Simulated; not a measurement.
# Timings for BH3SeO: PBE, CCSD(T) and more

BH3SeO has 6 atoms, and is taken here as neutral and with spin multiplicity 1. A run at the CCSD(T)/def2-TZVPP level (152 basis functions) took 34 s, on 2 threads of an Arm Neoverse V2. Every run below took under a minute.

Neighbour distances: B–Se 1.99 Å, B–O 1.65 Å, Se–H 1.46 Å, O–H 0.96 to 0.98 Å. Single points, computed with an electronic-structure code. Settings: def2-TZVPP (152 functions). Each one ran with 2 threads of an Arm Neoverse V2.

| Method | Energy (hartree) | Correlation energy (hartree) | HOMO–LUMO gap (eV) | Wall time | Notes |
| --- | --- | --- | --- | --- | --- |
| PBE-D4 | −2502.90201 | – | – | 1.4 s |  |
| r²SCAN-D4 | −2503.31359 | – | – | 3.2 s |  |
| B3LYP-D4 | −2503.42867 | – | – | 1.9 s |  |
| PBE0-D4 | −2502.98089 | – | 4.15 | 1.8 s |  |
| ωB97M-V | −2503.20700 | – | – | 7.0 s |  |
| CCSD(T) | −2501.75284 | −0.66908 | – | 34 s | 11 frozen orbitals |

With matching settings and hardware, r²SCAN-D4 took about 2.2 times as long as PBE-D4, ωB97M-V about 4.8 times and CCSD(T) about 23 times.

The CCSD(T) run was launched with `dft run in.yaml --threads 2 --pin off --events-out ev --progress --plain --max-ram 4352MiB`.

Times are wall-clock times, each measured once on a host shared with other jobs, which makes it rough. The times of the program are those of a development build of December 2026. Unless noted, its times include a search for a lower state from other starts. The results hold for the settings shown, and need not be converged.
